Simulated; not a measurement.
# Timings for BSiH2OCl: HF and r²SCAN

BSiH2OCl (SMILES O=[SiH]BCl) has 6 atoms, and is taken here as neutral and with spin multiplicity 1. A run at the r²SCAN-D4/def2-SVP level (74 basis functions) took 2.2 s, on 1 thread of an AMD EPYC 7R43 (Zen 3).

Neighbour distances include: B–Cl 1.69 Å, Si–O 1.51 Å, B–Si 1.98 Å, Si–H 1.47 Å. Single points, run with an electronic-structure code. Each run used 1 thread of an AMD EPYC 7R43 (Zen 3).

| Method | Basis | Energy (hartree) | HOMO–LUMO gap (eV) | Wall time | Notes |
| --- | --- | --- | --- | --- | --- |
| r²SCAN-D4 | def2-SVP (74 functions) | −850.54316 | 2.34 | 2.2 s | no search from other starts |
| HF | STO-3G (30 functions) | −839.50454 | – | 0.43 s |  |

No ratio is drawn from the two times, since the runs differ in settings.

The r²SCAN-D4/def2-SVP run was launched with `dft run input.yaml --threads 1 --pin off --max-ram 2610MiB --events-out events.jsonl --progress --plain --runs-dir runs`.

Times are wall-clock times, each measured once on a shared host, where other jobs can slow it. The program was a development build of December 2026, and later builds may differ in speed. Unless noted, its times include a search for a lower state from other starts. Results belong to these settings; their convergence is not shown here.
